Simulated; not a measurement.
CH6AlLiSi: results and run times by method

CH6AlLiSi has 10 atoms, and is taken here as neutral and with spin multiplicity 1. A run at the CCSD(T)/def2-TZVPP level (218 basis functions) needed 60 s, on 2 threads of an Arm Neoverse V2.

Neighbour distances include: Al–Si 2.69 Å, Si–C 1.93 Å, Li–Si 2.49 Å, Li–Al 2.65 Å. Single points, run with an electronic-structure code. Settings: def2-TZVPP (218 functions). Each one ran with 2 threads of an Arm Neoverse V2.

Method     Energy (hartree)  Correlation energy (hartree)  HOMO–LUMO gap (eV)  Wall time  Notes
PBE-D4     −580.77658        –                             –                   2.8 s
r²SCAN-D4  −581.05409        –                             –                   6.0 s
B3LYP-D4   −581.21040        –                             –                   3.3 s
PBE0-D4    −580.83991        –                             3.67                3.5 s
ωB97M-V    −581.05794        –                             –                   13 s
CCSD(T)    −580.14572        −0.51367                      –                   60 s       11 frozen orbitals

With matching settings and hardware, r²SCAN-D4 took about 2.2 times as long as PBE-D4, ωB97M-V about 4.7 times and CCSD(T) about 22 times.

The CCSD(T) run was launched with:
    dft run in.yaml --threads 2 --pin off --events-out ev --progress --plain --max-ram 4352MiB

Times are wall-clock times, each measured once on a shared host, where other jobs can slow it. The program was a development build of December 2026, and later builds may differ in speed. Unless noted, its times include a search for a lower state from other starts. Results belong to these settings; their convergence is not shown here.
